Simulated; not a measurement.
# BSiNH8 at 2 levels of theory: results, times and hardware

BSiNH8 has 11 atoms, and is taken here as neutral and with spin multiplicity 1. A geometry optimisation at the PBE0/6-31G* level (65 basis functions) finished in 18 s, on 1 thread of an Intel Xeon 6975P-C (Granite Rapids).

Neighbour distances at the start include: B–Si 1.98 Å, B–N 1.39 Å, Si–H 1.49 to 1.50 Å, N–H 1.01 Å. No bond of normal length joins BSiNH6 and H2, which come within 2.28 Å. Geometry optimisation, computed with an electronic-structure code. Settings: 6-31G* (65 functions). PBE0 took 18 s on 1 thread of an Intel Xeon 6975P-C (Granite Rapids). Result: energy −373.63740 hartree, dipole 2.73 D.

Neighbour distances at the start include: B–Si 1.98 Å, B–N 1.40 Å, Si–H 1.51 Å, N–H 1.02 Å. No bond of normal length joins BSiNH6 and H2, which come within 2.29 Å. Geometry optimisation, run with an electronic-structure code. Settings: 6-31G* (65 functions). PBE-D4 took 35 s on 1 thread of an Arm Neoverse V1. Result: energy −373.59474 hartree, dipole 2.85 D.

The PBE0 run was launched with `dft run input.yaml --threads 1 --pin off --max-ram 2048MiB --backend cpu --events-out ev --progress --plain --runs-dir out`.

Times are wall-clock times, each measured once on a host shared with other jobs, which makes it rough. The program was a development build of December 2026, and later builds may differ in speed. Unless noted, its times include a search for a lower state from other starts. The results hold for the settings shown, and need not be converged.
